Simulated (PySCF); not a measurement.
# C6H6F2O2: results and run times by method

C6H6F2O2 (SMILES O=C1C=CCC1OC(F)F) has 16 atoms, and is taken here as neutral and with spin multiplicity 1. An NMR calculation at the PBE0/pcSseg-1 level (200 basis functions) took 38 s in PySCF, on 1 thread of an Arm Neoverse V1. Every run below took under a minute.

Neighbour distances: C–F 1.34 to 1.37 Å, C–O 1.21 to 1.43 Å, C–C 1.33 to 1.55 Å, C–H 1.07 to 1.10 Å. NMR calculations, run with PySCF 2.14.0 (with in-house routines). Settings: density fitting. Each one ran with 1 thread of an Arm Neoverse V1.

| Method | Basis | Mean C shielding (ppm) | Mean H shielding (ppm) | HOMO–LUMO gap (eV) | Wall time | Notes |
| --- | --- | --- | --- | --- | --- | --- |
| HCTH407 | 6-31++G** (216 functions) | 76.5 | 26.27 | 2.95 | 58 s |  |
| PBE0 | pcSseg-1 (200 functions) | 59.7 | 26.26 | 5.42 | 38 s | also field gradients |

No cost ratio is given, since the runs differ in settings.

Each time is the wall time of a single run on a shared host, where other jobs can slow it. The results hold for the settings shown, and need not be converged.
